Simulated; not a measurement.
C2H3NS at 11 levels of theory: results, times and hardware

C2H3NS (SMILES SC1=NC1) has 7 atoms, and is taken here as neutral and with spin multiplicity 1. A run at the CCSD(T)/def2-TZVPP level (177 basis functions) needed 28 s, on 2 threads of an AMD EPYC 7B13 (Zen 3).

Neighbour distances include: C–S 1.71 Å, C–N 1.25 to 1.52 Å, C–C 1.44 Å, S–H 1.34 Å. Single points, run with an electronic-structure code. Each one ran with 2 threads of an AMD EPYC 7B13 (Zen 3).

Method     Basis                       Energy (hartree)  Correlation energy (hartree)  HOMO–LUMO gap (eV)  Dipole (D)  Wall time  Notes
BLYP-D4    def2-TZVPP (177 functions)  −530.91430        –                             5.01                –           1.4 s
revPBE-D4  def2-TZVPP (177 functions)  −530.86343        –                             5.06                –           1.4 s
B97M-V     def2-TZVPP (177 functions)  −530.84127        –                             5.63                –           5.5 s
r²SCAN-D4  def2-TZVPP (177 functions)  −530.84550        –                             5.44                2.99        3.2 s      also forces
HSE06-D4   def2-TZVPP (177 functions)  −530.64186        –                             6.47                –           2.6 s
PBE0-D4    def2-TZVPP (177 functions)  −530.65658        –                             7.25                –           2.0 s
ωB97X-V    def2-TZVPP (177 functions)  −530.84550        –                             11.85               –           5.5 s
PBE-QIDH   def2-TZVPP (177 functions)  −530.54113        –                             –                   –           4.2 s      8 frozen orbitals
MP2        def2-QZVPP (331 functions)  −530.20103        −0.74215                      –                   –           11 s       8 frozen orbitals
RPA@PBE    def2-TZVPP (177 functions)  −530.51044        −1.11235                      –                   –           3.0 s      8 frozen orbitals
CCSD(T)    def2-TZVPP (177 functions)  −530.19634        −0.75456                      –                   –           28 s       8 frozen orbitals

At the same numerical settings on the same kind of machine, PBE-QIDH/def2-TZVPP took about 3.0 times as long as BLYP-D4/def2-TZVPP, RPA@PBE/def2-TZVPP about 2.1 times and CCSD(T)/def2-TZVPP about 20 times. No ratio to BLYP-D4/def2-TZVPP is drawn for r²SCAN-D4/def2-TZVPP or MP2/def2-QZVPP, since the runs differ in settings.

The CCSD(T)/def2-TZVPP run was launched with:
    dft run in.yaml --threads 2 --pin off --events-out ev --progress --plain --max-ram 4352MiB

Times are wall-clock times, each measured once on a host shared with other jobs, which makes it rough. The program was a development build of December 2026, and later builds may differ in speed. Unless noted, its times include a search for a lower state from other starts. Results belong to these settings; their convergence is not shown here.
